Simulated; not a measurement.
# InSi46C48 at 2 levels of theory: results, times and hardware

The system is a supercell of composition InSi46C48 with a charge of −1 per cell. A run at the HSE06 level (95 atoms, 1×1×1 shifted k mesh) took 81 s, on one NVIDIA H100 GPU and 2 threads of an AMD EPYC 7R13 (Zen 3).

Cell: 95 atoms, edges of 9.234, 10.663 and 10.076 Å, angles of 90°, 10.44 Å³ per atom. Single point with forces, populations and analysis of states, run with an electronic-structure code. Settings: plane waves to 420 eV with PAW; a 1×1×1 shifted k mesh; no spin polarisation; symmetry off. HSE06 took 81 s on one NVIDIA H100 GPU and 2 threads of an AMD EPYC 7R13 (Zen 3). Result: largest force 0.230 eV/Å.

At one k point in this cell, the results of HSE06 may be off.

Starting cell: 95 atoms, edges of 9.234, 10.663 and 10.076 Å, angles of 90°, 10.44 Å³ per atom. Its atoms' positions may differ from those above. Relaxation of the atoms, computed with an electronic-structure code. Further output: populations. Settings: plane waves to 420 eV with PAW; a 1×1×1 shifted k mesh; no spin polarisation; symmetry off. PBEsol took 36 s on one NVIDIA H100 GPU and 2 threads of an AMD EPYC 7R13 (Zen 3). Result: gap 0.14 eV.

The HSE06 run was launched with `dft run in.yaml --threads 2 --pin off --max-ram 30400MiB --runs-dir r --events-out ev --progress --plain --backend cuda --devices 0, --max-vram 18GiB`.

Each time is the wall time of a single run on a host shared with other jobs, which makes it rough. Other jobs may have used the GPU too. The times of the program are those of a development build of December 2026. Gaps lie between the cell's highest filled and lowest empty level on the k mesh. Results belong to these settings; their convergence is not shown here.
